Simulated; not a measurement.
# Timings for SnGeNH5F: HF and r²SCAN

SnGeNH5F (SMILES [NH3+][GeH]([F])[SnH]) has 9 atoms, and is taken here with a charge of +1 and with spin multiplicity 1. A run at the r²SCAN-D4/def2-SVP level (111 basis functions) took 1.5 s, on 2 threads of an Intel Xeon Platinum 8375C (Ice Lake). Every run below took under ten seconds.

Neighbour distances include: Sn–Ge 2.79 Å, Ge–F 1.78 Å, Ge–N 2.15 Å, Sn–H 1.85 Å. Single points, computed with an electronic-structure code. Each one ran with 2 threads of an Intel Xeon Platinum 8375C (Ice Lake).
- r²SCAN-D4 (def2-SVP, 111 functions; no search from other starts; core potential): 1.5 s; energy −2448.31550 hartree, HOMO–LUMO gap 2.72 eV
- HF (STO-3G, 60 functions): 0.59 s; energy −8169.58963 hartree

No ratio is drawn from the two times, since the runs differ in settings.

The r²SCAN-D4/def2-SVP run was launched with `dft run input.yaml --threads 2 --pin off --max-ram 4350MiB --events-out events.jsonl --progress --plain --runs-dir runs`.

Times are wall-clock times, each measured once on a host shared with other jobs, which makes it rough. The times of the program are those of a development build of December 2026. Unless noted, its times include a search for a lower state from other starts. The results hold for the settings shown, and need not be converged.
